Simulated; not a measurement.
# The cost of calculations on B3S3Cl3

B3S3Cl3 has 9 atoms, and is taken here as neutral and with spin multiplicity 3, which need not be its ground state. A run at the PBE0-D4/def2-TZVP level (315 basis functions) needed 9.0 s, on one NVIDIA H100 GPU and 2 threads of an AMD EPYC 7R13 (Zen 3). Every run below took under ten seconds.

Neighbour distances: B–Cl 1.77 Å, B–S 1.82 Å. Single points, run with an electronic-structure code. Settings: def2-TZVP (315 functions); unrestricted; no search from other starts. Hardware for each run: one NVIDIA H100 GPU and 2 threads of an AMD EPYC 7R13 (Zen 3).
- PBE-D4 (started from an earlier run): 7.0 s; energy −2648.81320 hartree
- r²SCAN-D4 (started from an earlier run): 8.5 s; energy −2649.76472 hartree
- PBE0-D4: 9.0 s; energy −2649.01309 hartree

No ratio to PBE-D4 is drawn for r²SCAN-D4 or PBE0-D4, because of different settings or a start from an earlier run.

The PBE0-D4 run was launched with `dft run in.yaml --threads 2 --pin off --events-out ev --progress --plain --max-ram 32768MiB --backend cuda --devices 0, --max-vram 18GiB`.

Times are wall-clock times, each measured once on a host shared with other jobs, which makes it rough. Other jobs may have used the GPU too. The program was a development build of December 2026, and later builds may differ in speed. The results hold for the settings shown, and need not be converged.
